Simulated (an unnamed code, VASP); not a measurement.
# How long does r²SCAN take for NOBr?

The system is a crystal of composition NOBr. A relaxation of cell and atoms at the r²SCAN+rVV10 level (6 atoms, 12×12×2 k mesh) finished in 72 min in VASP, with 1 MPI rank on an AMD EPYC (Zen 5).

Starting cell: 6 atoms, space group P6_3/mmc, edges of 2.912, 2.912 and 13.686 Å, angles of 90°, 90° and 120°, 16.75 Å³ per atom. Relaxation of cell and atoms, computed with VASP 6.6.1. Settings: plane waves to 660 eV with PAW (Br, N, O); a 12×12×2 k mesh; no spin polarisation. r²SCAN+rVV10 took 72 min with 1 MPI rank on an AMD EPYC (Zen 5). Result: relaxed volume 15.84 Å³/atom, no gap.

The time of r²SCAN+rVV10 includes a first relaxation with PBE, which took 9.8 min.

Starting cell: 6 atoms, space group P6_3/mmc, edges of 2.912, 2.912 and 13.415 Å, angles of 90°, 90° and 120°, 16.42 Å³ per atom. Relaxation of cell and atoms, computed with the unnamed code. Settings: plane waves to 420 eV with PAW; a 12×12×4 k mesh; no spin polarisation; PBEsol. Result: relaxed volume 17.27 Å³/atom, no gap.

Each step of the r²SCAN+rVV10 run was launched with `mpirun -np 1 vasp_std > vasp.out`.

Each time is the wall time of a single run on a shared host, where other jobs can slow it. Results belong to these settings; their convergence is not shown here.
